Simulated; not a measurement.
# Timings for C2H5AlFI: r²SCAN, CCSD(T) and more

C2H5AlFI (SMILES C[CH2][Al]([F])[I]) has 10 atoms, and is taken here as neutral and with spin multiplicity 1. A run at the CCSD(T)/def2-SVP level (111 basis functions) needed 14 s, on 2 threads of an Arm Neoverse V2.

Neighbour distances include: Al–I 2.48 Å, Al–F 1.67 Å, Al–C 1.95 Å, C–C 1.53 Å. Single points, computed with an electronic-structure code. Settings: core potential. Each one ran with 2 threads of an Arm Neoverse V2.
- PBE0 (def2-SVPD, 162 functions; also forces): 6.9 s; energy −718.84790 hartree, HOMO–LUMO gap 6.80 eV, dipole 2.27 D
- MP2 (def2-TZVPP, 255 functions; 12 frozen orbitals): 6.3 s; energy −718.07263 hartree, correlation energy −1.17249 hartree
- CCSD(T) (def2-SVP, 111 functions; 12 frozen orbitals): 14 s; energy −717.30053 hartree, correlation energy −0.70920 hartree

No ratio to PBE0/def2-SVPD is drawn for MP2/def2-TZVPP or CCSD(T)/def2-SVP, since the runs differ in settings.

Another geometry was used too. Neighbour distances include: Al–I 2.52 Å, Al–F 1.65 Å, Al–C 1.99 Å, C–C 1.54 Å. Single point, computed with an electronic-structure code. Settings: def2-SVP (111 functions); no search from other starts; core potential. r²SCAN-D4 took 2.0 s on 2 threads of an Arm Neoverse V2. Result: energy −719.12094 hartree.

The CCSD(T)/def2-SVP run was launched with `dft run input.yaml --threads 2 --pin off --max-ram 4350MiB --events-out events.jsonl --progress --plain --runs-dir runs`.

Each time is the wall time of a single run on a shared host, where other jobs can slow it. The program was a development build of December 2026, and later builds may differ in speed. Unless noted, its times include a search for a lower state from other starts. The results hold for the settings shown, and need not be converged.
